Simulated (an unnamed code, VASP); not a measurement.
# Mg8Al16O31I at 2 levels of theory: results, times and hardware

The system is a supercell of composition Mg8Al16O31I. A run at the HSE06 level (56 atoms, 1×1×1 shifted k mesh) finished in 36 s in the unnamed code, on one NVIDIA H100 GPU and 2 threads of an AMD EPYC 7R13 (Zen 3).

Cell: 56 atoms, edges of 8.106 Å, angles of 90°, 9.51 Å³ per atom. Single point with forces, populations and analysis of states, run with the unnamed code. Settings: plane waves to 420 eV with PAW; a 1×1×1 shifted k mesh; spin-polarised; symmetry off. HSE06 took 36 s on one NVIDIA H100 GPU and 2 threads of an AMD EPYC 7R13 (Zen 3). Result: gap 0.48 eV, largest force 0.244 eV/Å, net moment 1.00 μB.

At one k point in this cell, the results of HSE06 may be off.

Starting cell: 56 atoms, edges of 8.106 Å, angles of 90°, 9.51 Å³ per atom. Its atoms' positions may differ from those above. Relaxation of the atoms, computed with VASP 6.6.1. Further output: populations. Settings: plane waves to 520 eV with PAW (Al, I, Mg, O); a 1×1×1 shifted k mesh; spin-polarised; symmetry off; PBEsol.

The HSE06 run was launched with `dft run in.yaml --threads 2 --pin off --max-ram 20900MiB --runs-dir r --events-out ev --progress --plain --backend cuda --devices 0, --max-vram 18GiB`.

Each time is the wall time of a single run on a shared host, where other jobs can slow it. Other jobs may have used the GPU too. The unnamed code was a development build of December 2026, and later builds may differ in speed. With spin, its times can include a search for a lower state. Gaps lie between the cell's highest filled and lowest empty level on the k mesh. The 1×1×1 mesh is coarse, and a denser one would cost more. Results belong to these settings; their convergence is not shown here.
